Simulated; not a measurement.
# The cost of calculations on C2BNa

C2BNa (SMILES [C-]#C[B][Na]) has 4 atoms, and is taken here with a charge of −1 and with spin multiplicity 2. A run at the CCSD(T)/def2-SVPD level (78 basis functions) finished in 40 s, on 1 thread of an Intel Xeon at 2.5 GHz (Skylake/Cascade Lake). Every run below took under a minute.

Neighbour distances: Na–B 2.62 Å, C–C 1.28 Å, B–C 1.44 Å. Single points, computed with an electronic-structure code. Settings: unrestricted. Each run used 1 thread of an Intel Xeon at 2.5 GHz (Skylake/Cascade Lake).

| Method | Basis | Energy (hartree) | Correlation energy (hartree) | Wall time | Notes |
| --- | --- | --- | --- | --- | --- |
| PBE0 | def2-TZVPD (146 functions) | −263.01587 | – | 29 s | also forces |
| MP2 | def2-TZVPPD (146 functions) | −262.71702 | −0.53415 | 47 s | 4 frozen orbitals |
| CCSD(T) | def2-SVPD (78 functions) | −262.37463 | −0.36421 | 40 s | 4 frozen orbitals |

No ratio to PBE0/def2-TZVPD is drawn for MP2/def2-TZVPPD or CCSD(T)/def2-SVPD, since the runs differ in settings. The highest filled level lies above zero in at least one run, where the extra charge is then held only by the finite basis.

Another geometry was used too. Neighbour distances: Na–B 2.36 Å, C–C 1.28 Å, B–C 1.43 Å. Single point, computed with an electronic-structure code. Settings: def2-SVPD (78 functions); unrestricted; no search from other starts. r²SCAN-D4 took 7.2 s on 1 thread of an Intel Xeon at 2.5 GHz (Skylake/Cascade Lake). Result: energy −262.97776 hartree.

The CCSD(T)/def2-SVPD run was launched with `dft run input.yaml --threads 1 --pin off --max-ram 2610MiB --events-out events.jsonl --progress --plain --runs-dir runs`.

Each time is the wall time of a single run on a shared host, where other jobs can slow it. The program was a development build of December 2026, and later builds may differ in speed. Unless noted, its times include a search for a lower state from other starts. The results hold for the settings shown, and need not be converged.
